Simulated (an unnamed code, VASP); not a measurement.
# Al2SnS4: results and run times by method

The system is a crystal of composition Al2SnS4. A relaxation of cell and atoms at the r²SCAN+rVV10 level (7 atoms, 8×8×8 k mesh) finished in 2.5 min in the unnamed code, on 4 threads of an Arm Neoverse N1.

Starting cell: 7 atoms, space group R-3m, edges of 12.906 Å, angles of 15.9°, 20.08 Å³ per atom. Relaxation of cell and atoms, run with the unnamed code. Further output: fields on a grid. Settings: plane waves to 500 eV with PAW; an 8×8×8 k mesh; no spin polarisation. r²SCAN+rVV10 took 2.5 min on 4 threads of an Arm Neoverse N1. Result: relaxed volume 19.85 Å³/atom, gap 0.23 eV.

The cell is the same as at the start above. Single point with forces, stress and fields on a grid, computed with VASP 6.6.1. Settings: plane waves to 520 eV with PAW (Al, S, Sn_d); a 6×6×6 k mesh; no spin polarisation; PBEsol. Result: gap 0.13 eV, pressure 0.0 GPa, largest force 0.009 eV/Å.

The r²SCAN+rVV10 run was launched with `dft run input.yaml --threads 4 --pin off --max-ram 4608MiB --backend cpu --events-out ev --progress --plain --runs-dir out`.

Times are wall-clock times, each measured once on a shared host, where other jobs can slow it. The times of the unnamed code are those of a development build of December 2026. Gaps are read on the k mesh, which can miss the band edges. The results hold for the settings shown, and need not be converged.
